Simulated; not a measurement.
# What PBE0 and CCSD(T) cost for CH2LiSn

CH2LiSn has 5 atoms, and is taken here as neutral and with spin multiplicity 2. A run at the CCSD(T)/def2-TZVP level (107 basis functions) needed 73 s, on 1 thread of an Arm Neoverse V1. Every run below took under five minutes.

Neighbour distances include: Sn–C 2.09 Å, Li–Sn 2.73 Å, Li–C 2.01 Å, C–H 1.10 to 1.11 Å. Single points, computed with an electronic-structure code. Settings: unrestricted; core potential. Each one ran with 1 thread of an Arm Neoverse V1.

| Method | Basis | Energy (hartree) | Correlation energy (hartree) | Dipole (D) | Wall time | Notes |
| --- | --- | --- | --- | --- | --- | --- |
| PBE0 | def2-TZVPD (128 functions) | −261.03838 | – | 4.59 | 11 s | also forces |
| CCSD(T) | def2-TZVP (107 functions) | −260.34406 | −0.53708 | – | 73 s | 5 frozen orbitals |

No cost ratio is given, since the runs differ in settings. ⟨S²⟩ of the unrestricted determinant reaches 1.26, against 0.75 for a pure spin state. The T1 diagnostic reaches 0.056, so coupled cluster is less dependable here than usual.

The CCSD(T)/def2-TZVP run was launched with `dft run input.yaml --threads 1 --pin off --max-ram 2610MiB --events-out events.jsonl --progress --plain --runs-dir runs`.

Each time is the wall time of a single run on a shared host, where other jobs can slow it. The program was a development build of December 2026, and later builds may differ in speed. Unless noted, its times include a search for a lower state from other starts. Results belong to these settings; their convergence is not shown here.
